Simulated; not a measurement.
# How long does r²SCAN take for C4H7ClOS?

C4H7ClOS (SMILES COC=C(Cl)SC) has 14 atoms, and is taken here as neutral and with spin multiplicity 1. A run at the r²SCAN-D4/def2-SVP level (141 basis functions) finished in 1.9 s, on 4 threads of an Arm Neoverse V2.

Neighbour distances include: C–Cl 1.75 Å, C–S 1.77 to 1.82 Å, C–O 1.34 to 1.41 Å, C–C 1.33 Å. Single points, computed with an electronic-structure code. Each run used 4 threads of an Arm Neoverse V2.
- r²SCAN-D4 (def2-SVP, 141 functions; no search from other starts): 1.9 s; energy −1089.57950 hartree
- HF (STO-3G, 50 functions): 0.18 s; energy −1075.25287 hartree

No ratio is drawn from the two times, since the runs differ in settings.

The r²SCAN-D4/def2-SVP run was launched with `dft run input.yaml --threads 4 --pin off --max-ram 7830MiB --events-out events.jsonl --progress --plain --runs-dir runs`.

Times are wall-clock times, each measured once on a host shared with other jobs, which makes it rough. The times of the program are those of a development build of December 2026. Unless noted, its times include a search for a lower state from other starts. The results hold for the settings shown, and need not be converged.
